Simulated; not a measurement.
# C7H11N2 at 6 levels of theory: results, times and hardware

C7H11N2 (SMILES CN(C)c1cc[nH+]cc1) has 20 atoms, and is taken here with a charge of +1 and with spin multiplicity 1. A run at the B3LYP-D4/def2-TZVPP level (433 basis functions) took 17 s, on 8 threads of an Intel Xeon at 2.5 GHz (Skylake/Cascade Lake).

Neighbour distances: C–N 1.33 to 1.45 Å, C–C 1.36 to 1.42 Å, N–H 1.01 Å, C–H 1.08 to 1.09 Å. Single points, run with an electronic-structure code. Settings: def2-TZVPP (433 functions). Hardware for each run: 8 threads of an Intel Xeon at 2.5 GHz (Skylake/Cascade Lake).

| Method | Energy (hartree) | Wall time |
| --- | --- | --- |
| LDA | −379.38364 | 9.2 s |
| PBE-D4 | −382.32320 | 12 s |
| r²SCAN-D4 | −382.57961 | 16 s |
| B3LYP-D4 | −382.83389 | 17 s |
| PBE0-D4 | −382.35745 | 15 s |
| ωB97M-V | −382.63028 | 33 s |

With matching settings and hardware, ωB97M-V took about 2.1 times as long as r²SCAN-D4.

The B3LYP-D4 run was launched with `dft run input.yaml --threads 8 --pin off --max-ram 22528MiB --backend cpu --events-out ev --progress --plain --runs-dir out`.

Times are wall-clock times, each measured once on a host shared with other jobs, which makes it rough. The program was a development build of December 2026, and later builds may differ in speed. Unless noted, its times include a search for a lower state from other starts. Results belong to these settings; their convergence is not shown here.
